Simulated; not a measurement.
# C6H18In2: results and run times by method

C6H18In2 has 26 atoms, and is taken here as neutral and with spin multiplicity 1. A run at the CCSD(T)/def2-TZVP level (380 basis functions) took 24 s, on one NVIDIA H100 GPU and 4 threads of an AMD EPYC 7R13 (Zen 3). Every run below took under a minute.

Neighbour distances: In–In 3.05 Å, In–C 2.16 to 2.69 Å, C–H 1.10 to 1.11 Å. Single points, run with an electronic-structure code. Settings: core potential. Each run used one NVIDIA H100 GPU and 4 threads of an AMD EPYC 7R13 (Zen 3).

| Method | Basis | Energy (hartree) | Dipole (D) | Wall time | Notes |
| --- | --- | --- | --- | --- | --- |
| LDA | def2-TZVPP | −616.85204 | 0.04 | 2.9 s | also forces |
| PBE-D4 | def2-TZVPP | −619.47286 | 0.04 | 2.9 s | also forces |
| B97M-V | def2-TZVPP | −619.81775 | 0.03 | 5.1 s | also forces |
| r²SCAN-D4 | def2-TZVPP | −619.80371 | 0.04 | 3.2 s | also forces |
| B3LYP-D4 | def2-TZVPP | −619.99523 | 0.03 | 3.3 s | also forces |
| PBE0-D4 | def2-TZVPP | −619.51975 | 0.04 | 3.1 s | also forces |
| ωB97M-V | def2-TZVPP | −619.54226 | 0.03 | 5.6 s | also forces |
| B2PLYP | def2-TZVPP | −619.13513 | – | 4.2 s |  |
| MP2 | def2-TZVPP | −617.85871 | – | 2.9 s |  |
| CCSD(T) | def2-TZVP (380 functions) | −617.93874 | – | 24 s |  |

No ratio to PBE-D4/def2-TZVPP is drawn for the higher levels, because of different settings or a GPU on a shared host.

Each time is the wall time of a single run on a host shared with other jobs, which makes it rough. Other jobs may have used the GPU too. The program was a development build of December 2026, and later builds may differ in speed. Unless noted, its times include a search for a lower state from other starts. Results belong to these settings; their convergence is not shown here.
